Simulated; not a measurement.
# Timings for CHCl2: PBE, CCSD(T) and more

CHCl2 has 4 atoms, and is taken here with a charge of −1 and with spin multiplicity 1. A run at the CCSD(T)/def2-TZVPPD level (156 basis functions) took 21 s, on 2 threads of an Arm Neoverse V2.

Neighbour distances: C–Cl 1.67 to 1.84 Å. No bond of normal length joins CCl2 and H, which come within 1.94 Å. Single points, run with an electronic-structure code. Settings: def2-TZVPPD (156 functions). Hardware for each run: 2 threads of an Arm Neoverse V2.

| Method | Energy (hartree) | Correlation energy (hartree) | HOMO–LUMO gap (eV) | Wall time | Notes |
| --- | --- | --- | --- | --- | --- |
| PBE-D4 | −958.59907 | – | – | 1.6 s |  |
| r²SCAN-D4 | −958.92438 | – | – | 3.2 s |  |
| B3LYP-D4 | −959.04294 | – | – | 2.3 s |  |
| PBE0-D4 | −958.65107 | – | 2.93 | 2.0 s |  |
| ωB97M-V | −958.92594 | – | – | 6.0 s |  |
| CCSD(T) | −957.94226 | −0.67257 | – | 21 s | 11 frozen orbitals |

With matching settings and hardware, r²SCAN-D4 took about 1.9 times as long as PBE-D4, ωB97M-V about 3.6 times and CCSD(T) about 12 times. The T1 diagnostic reaches 0.050, so coupled cluster is less dependable here than usual.

The CCSD(T) run was launched with `dft run in.yaml --threads 2 --pin off --events-out ev --progress --plain --max-ram 4352MiB`.

Times are wall-clock times, each measured once on a shared host, where other jobs can slow it. The times of the program are those of a development build of December 2026. Unless noted, its times include a search for a lower state from other starts. The results hold for the settings shown, and need not be converged.
